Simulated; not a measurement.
# How long does HSE06 take for AgCu15O8?

The system is a periodic cell of composition AgCu15O8. A run at the HSE06 level (48 atoms, 1×1×1 k mesh) took 13 s, on one NVIDIA GB200 GPU and 8 threads of an Arm Neoverse V2. Every run below took under a minute.

Cell: 48 atoms, edges of 8.505 Å, angles of 90°, 12.82 Å³ per atom. Single point with forces, populations and analysis of states, computed with an electronic-structure code. Settings: plane waves to 420 eV with PAW; a 1×1×1 k mesh; no spin polarisation. HSE06 took 13 s on one NVIDIA GB200 GPU and 8 threads of an Arm Neoverse V2. Result: gap 2.03 eV, largest force 0.161 eV/Å.

Starting cell: 48 atoms, space group P1, edges of 8.503 Å, angles of 90°, 12.81 Å³ per atom. Relaxation of the atoms and part of the cell, computed with an electronic-structure code. Further output: populations. Settings: plane waves to 420 eV with PAW; a 1×1×1 shifted k mesh; no spin polarisation; symmetry off. PBEsol took 5.8 s on one NVIDIA GB200 GPU and 8 threads of an Arm Neoverse V2. Result: relaxed volume 12.82 Å³/atom, gap 1.04 eV.

The HSE06 run was launched with `dft run in.yaml --threads 8 --pin off --max-ram 118750MiB --runs-dir r --events-out ev --progress --plain --backend cuda --devices 0, --max-vram 170GiB`.

Times are wall-clock times, each measured once on a shared host, where other jobs can slow it. Other jobs may have used the GPU too. The program was a development build of December 2026, and later builds may differ in speed. Gaps are read on the k mesh, which can miss the band edges. The 1×1×1 mesh is coarse, and a denser one would cost more. Results belong to these settings; their convergence is not shown here.
